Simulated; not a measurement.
# The cost of calculations on C6H18GaP

C6H18GaP has 26 atoms, and is taken here with a charge of +1 and with spin multiplicity 2. A run at the PBE0-D4/def2-TZVP level (379 basis functions) finished in 2.1 min, on 4 threads of an Intel Xeon Platinum 8488C (Sapphire Rapids). Every run below took under five minutes.

Neighbour distances include: Ga–P 2.63 Å, Ga–C 2.00 Å, C–C 1.53 Å, P–H 1.42 Å. Single points, run with an electronic-structure code. Settings: def2-TZVP (379 functions); unrestricted; no search from other starts. Hardware for each run: 4 threads of an Intel Xeon Platinum 8488C (Sapphire Rapids).

| Method | Energy (hartree) | Wall time | Notes |
| --- | --- | --- | --- |
| PBE-D4 | −2504.69079 | 11 s | started from an earlier run |
| LC-ωPBE | −2504.96087 | 35 s | started from an earlier run |
| PBE0-D4 | −2504.79989 | 2.1 min |  |

No ratio to PBE-D4 is drawn for LC-ωPBE or PBE0-D4, because of different settings or a start from an earlier run.

The PBE0-D4 run was launched with `dft run in.yaml --threads 4 --pin off --events-out ev --progress --plain --max-ram 6963MiB`.

Times are wall-clock times, each measured once on a host shared with other jobs, which makes it rough. The times of the program are those of a development build of December 2026. The results hold for the settings shown, and need not be converged.
